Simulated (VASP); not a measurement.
# How long does r²SCAN take for Zn8SF15?

The system is a supercell of composition Zn8SF15 with a charge of −1 per cell. A run at the r²SCAN level (24 atoms, 3×3×3 k mesh) finished in 8.8 min in VASP, on one NVIDIA H100 GPU and 4 MPI ranks on an AMD EPYC 7R13 (Zen 3).

Cell: 24 atoms, edges of 7.645, 6.954 and 7.342 Å, angles of 64.6°, 55.3° and 60.2°, 11.35 Å³ per atom. Single points with forces and stress, run with VASP 6.6.1. Settings: a 3×3×3 k mesh; no spin polarisation.
- PBE (plane waves to 520 eV with PAW (F, S, Zn)): 13 min with 1 MPI rank on an Intel Xeon; largest force 0.095 eV/Å
- r²SCAN (plane waves to 580 eV with PAW (F, S, Zn); also field gradients): 8.8 min on one NVIDIA H100 GPU and 4 MPI ranks on an AMD EPYC 7R13 (Zen 3); largest force 0.121 eV/Å

No cost ratio is given, since the runs differ in hardware and settings. The time of r²SCAN includes a first step with PBE, which took 3.7 min. A busy host probably lengthened the run of r²SCAN.

Each step of the r²SCAN run was launched with `mpirun -np 4 vasp_std > vasp.out`.

Each time is the wall time of a single run on a host shared with other jobs, which makes it rough. Other jobs may have used the GPU too. Results belong to these settings; their convergence is not shown here.
